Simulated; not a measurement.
What PBE and CCSD(T) cost for CH3F3Hf

CH3F3Hf has 8 atoms, and is taken here with a charge of +1 and with spin multiplicity 2. A run at the CCSD(T)/def2-TZVPP level (222 basis functions) needed 11 s, on one NVIDIA H100 GPU and 2 threads of an AMD EPYC 7R13 (Zen 3).

Neighbour distances: Hf–F 1.90 Å, Hf–C 2.20 Å, C–H 1.10 Å. Single points, computed with an electronic-structure code. Settings: unrestricted; core potential.

Method     Basis                       Energy (hartree)  Correlation energy (hartree)  Wall time  Hardware                                            Notes
PBE-D4     def2-TZVPP (222 functions)  −387.18221        –                             6.0 s      2 threads, AMD EPYC 7R13 (Zen 3)
r²SCAN-D4  def2-TZVPP (222 functions)  −387.37864        –                             11 s       2 threads, AMD EPYC 7R13 (Zen 3)
B3LYP-D4   def2-TZVPP (222 functions)  −387.51882        –                             6.0 s      2 threads, AMD EPYC 7R13 (Zen 3)
PBE0-D4    def2-TZVPP (222 functions)  −387.14309        –                             6.5 s      2 threads, AMD EPYC 7R13 (Zen 3)
ωB97M-V    def2-TZVPP (222 functions)  −387.31267        –                             18 s       2 threads, AMD EPYC 7R13 (Zen 3)
B2PLYP     def2-TZVPP (222 functions)  −387.19735        –                             11 s       2 threads, AMD EPYC 7R13 (Zen 3)                    4 frozen orbitals
MP2        def2-QZVPP (399 functions)  −386.83909        −1.34401                      3.9 s      1 × NVIDIA H100 + 2 threads, AMD EPYC 7R13 (Zen 3)  4 frozen orbitals
CCSD(T)    def2-TZVPP (222 functions)  −386.74199        −1.26456                      11 s       1 × NVIDIA H100 + 2 threads, AMD EPYC 7R13 (Zen 3)  4 frozen orbitals

No ratio to PBE-D4/def2-TZVPP is drawn for the higher levels, because of different hardware or settings or searches for a lower state.

The CCSD(T)/def2-TZVPP run was launched with:
    dft run in.yaml --threads 2 --pin off --events-out ev --progress --plain --max-ram 22528MiB --backend cuda --devices 0, --max-vram 18GiB

Each time is the wall time of a single run on a host shared with other jobs, which makes it rough. Other jobs may have used the GPU too. The times of the program are those of a development build of December 2026. Unless noted, its times include a search for a lower state from other starts. Results belong to these settings; their convergence is not shown here.
